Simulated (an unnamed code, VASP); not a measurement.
# The cost of calculations on ZrSnO4

The system is a crystal of composition ZrSnO4. A run at the HSE06 level (6 atoms, 4×4×4 k mesh) took 41 s in the unnamed code, on 4 threads of an Arm Neoverse V1.

Cell: 6 atoms, space group P-4m2, edges of 3.577, 3.577 and 5.359 Å, angles of 90°, 11.43 Å³ per atom. Single points with forces, stress and bands on a path, run with the unnamed code. Settings: no spin polarisation. Each one ran with 4 threads of an Arm Neoverse V1.
- PBE (plane waves to 420 eV with PAW; 8×8×6 mesh): 5.7 s; gap 2.01 eV, pressure 6.1 GPa, largest force 0.289 eV/Å
- r²SCAN (plane waves to 500 eV with PAW; 8×8×6 mesh; also fields on a grid): 12 s; gap 2.54 eV, pressure 0.0 GPa, largest force 0.002 eV/Å
- HSE06 (plane waves to 420 eV with PAW; 4×4×4 mesh; also fields on a grid): 41 s; gap 3.39 eV, pressure −2.3 GPa, largest force 0.125 eV/Å
- PBE0 (plane waves to 420 eV with PAW; 4×4×4 mesh): 42 s; gap 4.11 eV, pressure −2.3 GPa, largest force 0.119 eV/Å

No ratio to PBE is drawn for r²SCAN, HSE06 or PBE0, since the runs differ in settings.

Starting cell: 6 atoms, space group P-4m2, edges of 3.609, 3.609 and 5.443 Å, angles of 90°, 11.82 Å³ per atom. Relaxations of cell and atoms, computed with VASP 6.6.1. Settings: plane waves to 600 eV with PAW (O, Sn_d, Zr_sv); a 6×6×4 k mesh; no spin polarisation.
- PBEsol: relaxed volume 11.35 Å³/atom, gap 1.83 eV
- r²SCAN: relaxed volume 11.44 Å³/atom, gap 2.51 eV

The cell relaxes to 11.44 Å³ per atom with r²SCAN, against 11.35 with PBEsol.

The HSE06 run was launched with `dft run input.yaml --threads 4 --pin off --max-ram 6451MiB --backend cpu --events-out ev --progress --plain --runs-dir out`.

Times are wall-clock times, each measured once on a shared host, where other jobs can slow it. The times of the unnamed code are those of a development build of December 2026. Gaps are read on the k mesh, which can miss the band edges. The results hold for the settings shown, and need not be converged.
